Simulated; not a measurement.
# CHClFSi: results and run times by method

CHClFSi has 5 atoms, and is taken here with a charge of −1 and with spin multiplicity 1. A run at the CCSD(T)/def2-TZVPPD level (193 basis functions) finished in 26 s, on 2 threads of an Arm Neoverse V2. Every run below took under a minute.

Neighbour distances: C–Cl 1.69 Å, Si–C 1.64 Å, F–H 0.97 Å. No bond of normal length joins HF and CClSi, which come within 1.94 Å. Single points, computed with an electronic-structure code. Settings: def2-TZVPPD (193 functions). Each run used 2 threads of an Arm Neoverse V2.

| Method | Energy (hartree) | Correlation energy (hartree) | HOMO–LUMO gap (eV) | Wall time | Notes |
| --- | --- | --- | --- | --- | --- |
| PBE-D4 | −887.84112 | – | – | 2.2 s |  |
| r²SCAN-D4 | −888.18482 | – | – | 4.3 s |  |
| B3LYP-D4 | −888.34961 | – | – | 3.7 s |  |
| PBE0-D4 | −887.89184 | – | 4.58 | 3.0 s |  |
| ωB97M-V | −888.22376 | – | – | 11 s |  |
| CCSD(T) | −887.14292 | −0.81286 | – | 26 s | 12 frozen orbitals |

At the same numerical settings on the same kind of machine, r²SCAN-D4 took about 2.0 times as long as PBE-D4, ωB97M-V about 4.9 times and CCSD(T) about 12 times.

The CCSD(T) run was launched with `dft run in.yaml --threads 2 --pin off --events-out ev --progress --plain --max-ram 4352MiB`.

Each time is the wall time of a single run on a shared host, where other jobs can slow it. The program was a development build of December 2026, and later builds may differ in speed. Unless noted, its times include a search for a lower state from other starts. Results belong to these settings; their convergence is not shown here.
